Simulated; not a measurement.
# C2H9GaSi at 11 levels of theory: results, times and hardware

C2H9GaSi (SMILES CC[SiH2][GaH2]) has 13 atoms, and is taken here as neutral and with spin multiplicity 1. A run at the CCSD(T)/def2-TZVPP level (278 basis functions) took 64 s, on 4 threads of an Intel Xeon 6975P-C (Granite Rapids). Every run below took under five minutes.

Neighbour distances include: Ga–Si 2.41 Å, Si–C 1.89 Å, C–C 1.53 Å, Ga–H 1.58 Å. Single points, computed with an electronic-structure code. Each run used 4 threads of an Intel Xeon 6975P-C (Granite Rapids).

| Method | Basis | Energy (hartree) | Correlation energy (hartree) | HOMO–LUMO gap (eV) | Dipole (D) | Wall time | Notes |
| --- | --- | --- | --- | --- | --- | --- | --- |
| BLYP-D4 | def2-TZVPP (278 functions) | −2296.02242 | – | 3.38 | – | 1.3 s |  |
| revPBE-D4 | def2-TZVPP (278 functions) | −2295.79841 | – | 3.52 | – | 1.4 s |  |
| B97M-V | def2-TZVPP (278 functions) | −2295.56117 | – | 3.78 | – | 4.8 s |  |
| r²SCAN-D4 | def2-TZVPP (278 functions) | −2295.90733 | – | 3.90 | 1.09 | 2.9 s | also forces |
| HSE06-D4 | def2-TZVPP (278 functions) | −2295.51249 | – | 4.53 | – | 2.5 s |  |
| PBE0-D4 | def2-TZVPP (278 functions) | −2295.52617 | – | 5.29 | – | 2.2 s |  |
| r²SCAN0-D4 | def2-TZVPP (278 functions) | −2295.87365 | – | 5.56 | – | 3.1 s |  |
| B2PLYP | def2-TZVPP (278 functions) | −2295.42414 | – | – | – | 3.6 s | 16 frozen orbitals |
| MP2 | def2-QZVPP (543 functions) | −2294.23071 | −0.99551 | – | – | 19 s | 16 frozen orbitals |
| RPA@PBE | def2-TZVPP (278 functions) | −2294.36414 | −1.24733 | – | – | 3.5 s | 16 frozen orbitals |
| CCSD(T) | def2-TZVPP (278 functions) | −2293.97969 | −0.79775 | – | – | 64 s | 16 frozen orbitals |

With matching settings and hardware, B2PLYP/def2-TZVPP took about 2.8 times as long as BLYP-D4/def2-TZVPP, RPA@PBE/def2-TZVPP about 2.7 times and CCSD(T)/def2-TZVPP about 49 times. No ratio to BLYP-D4/def2-TZVPP is drawn for r²SCAN-D4/def2-TZVPP or MP2/def2-QZVPP, since the runs differ in settings.

The CCSD(T)/def2-TZVPP run was launched with `dft run in.yaml --threads 4 --pin off --events-out ev --progress --plain --max-ram 10444MiB`.

Times are wall-clock times, each measured once on a shared host, where other jobs can slow it. The times of the program are those of a development build of December 2026. Unless noted, its times include a search for a lower state from other starts. Results belong to these settings; their convergence is not shown here.
